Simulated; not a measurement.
# The cost of calculations on C2H8O3Si2

C2H8O3Si2 (SMILES O[SiH2]C=C[SiH](O)O) has 15 atoms, and is taken here as neutral and with spin multiplicity 1. A run at the CCSD(T)/def2-TZVPP level (351 basis functions) finished in 8.0 s, on one NVIDIA H100 GPU and 2 threads of an AMD EPYC 7R13 (Zen 3).

Neighbour distances include: Si–O 1.64 to 1.66 Å, Si–C 1.85 to 1.87 Å, C–C 1.34 Å, Si–H 1.48 to 1.49 Å. Single points, computed with an electronic-structure code. Hardware for each run: one NVIDIA H100 GPU and 2 threads of an AMD EPYC 7R13 (Zen 3).

| Method | Basis | Energy (hartree) | Correlation energy (hartree) | HOMO–LUMO gap (eV) | Dipole (D) | Wall time | Notes |
| --- | --- | --- | --- | --- | --- | --- | --- |
| PBE-D4 | def2-TZVPP (351 functions) | −885.33259 | – | 4.59 | 2.76 | 2.9 s | also forces |
| r²SCAN-D4 | def2-TZVPP (351 functions) | −885.76822 | – | 5.05 | 2.79 | 4.0 s | also forces |
| PBE0-D4 | def2-TZVPP (351 functions) | −885.39956 | – | 6.81 | – | 2.5 s |  |
| ωB97M-V | def2-TZVPP (351 functions) | −885.83029 | – | 11.04 | 2.83 | 4.3 s | also forces |
| ωB97X-V | def2-TZVPP (351 functions) | −885.78272 | – | 11.32 | – | 3.8 s |  |
| B2PLYP | def2-TZVPP (351 functions) | −885.52050 | – | – | – | 4.4 s | 15 frozen orbitals |
| MP2 | def2-QZVPP (665 functions) | −884.56652 | −1.38203 | – | – | 6.0 s | 15 frozen orbitals |
| CCSD(T) | def2-TZVPP (351 functions) | −884.53138 | −1.37990 | – | – | 8.0 s | 15 frozen orbitals |

No ratio to PBE-D4/def2-TZVPP is drawn for the higher levels, because of different settings or a GPU on a shared host.

The CCSD(T)/def2-TZVPP run was launched with `dft run in.yaml --threads 2 --pin off --events-out ev --progress --plain --max-ram 22528MiB --backend cuda --devices 0, --max-vram 18GiB`.

Each time is the wall time of a single run on a host shared with other jobs, which makes it rough. Other jobs may have used the GPU too. The program was a development build of December 2026, and later builds may differ in speed. Unless noted, its times include a search for a lower state from other starts. The results hold for the settings shown, and need not be converged.
